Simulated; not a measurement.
# What HF and r²SCAN cost for C2BeSe2

C2BeSe2 (SMILES [Se]=C=[C]1[Be][Se]1) has 5 atoms, and is taken here as neutral and with spin multiplicity 3, which need not be its ground state. A run at the r²SCAN-D4/def2-SVP level (101 basis functions) finished in 15 s, on 1 thread of an AMD EPYC (Zen 3). Every run below took under a minute.

Neighbour distances: C–Se 1.72 to 1.84 Å, Be–Se 2.11 Å, C–C 1.27 Å, Be–C 1.79 Å. Single points, computed with an electronic-structure code. Settings: unrestricted. Each one ran with 1 thread of an AMD EPYC (Zen 3).

| Method | Basis | Energy (hartree) | Wall time | Notes |
| --- | --- | --- | --- | --- |
| r²SCAN-D4 | def2-SVP (101 functions) | −4893.25048 | 15 s | no search from other starts |
| HF | STO-3G (51 functions) | −4836.27617 | 21 s |  |

No cost ratio is given, since the runs differ in settings.

The r²SCAN-D4/def2-SVP run was launched with `dft run input.yaml --threads 1 --pin off --max-ram 2610MiB --events-out events.jsonl --progress --plain --runs-dir runs`.

Times are wall-clock times, each measured once on a shared host, where other jobs can slow it. The times of the program are those of a development build of December 2026. Unless noted, its times include a search for a lower state from other starts. Results belong to these settings; their convergence is not shown here.
